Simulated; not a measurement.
# What HF and r²SCAN cost for CHSi3

CHSi3 (SMILES [Si]=C[Si]#[Si-]) has 5 atoms, and is taken here with a charge of −1 and with spin multiplicity 3, which need not be its ground state. A run at the r²SCAN-D4/def2-SVPD level (100 basis functions) finished in 4.2 s, on 1 thread of an Intel Xeon Platinum 8488C (Sapphire Rapids). Every run below took under ten seconds.

Neighbour distances: Si–Si 2.11 Å, Si–C 1.81 to 1.83 Å, C–H 1.12 Å. Single points, computed with an electronic-structure code. Settings: unrestricted. Each run used 1 thread of an Intel Xeon Platinum 8488C (Sapphire Rapids).
- r²SCAN-D4 (def2-SVPD, 100 functions; no search from other starts): 4.2 s; energy −906.68040 hartree
- HF (STO-3G, 33 functions): 1.8 s; energy −894.34504 hartree

No ratio is drawn from the two times, since the runs differ in settings. The highest filled level lies above zero in at least one run, where the extra charge is then held only by the finite basis. ⟨S²⟩ of the unrestricted determinant reaches 2.94, against 2.00 for a pure spin state.

The r²SCAN-D4/def2-SVPD run was launched with `dft run input.yaml --threads 1 --pin off --max-ram 2610MiB --events-out events.jsonl --progress --plain --runs-dir runs`.

Times are wall-clock times, each measured once on a shared host, where other jobs can slow it. The program was a development build of December 2026, and later builds may differ in speed. Unless noted, its times include a search for a lower state from other starts. Results belong to these settings; their convergence is not shown here.
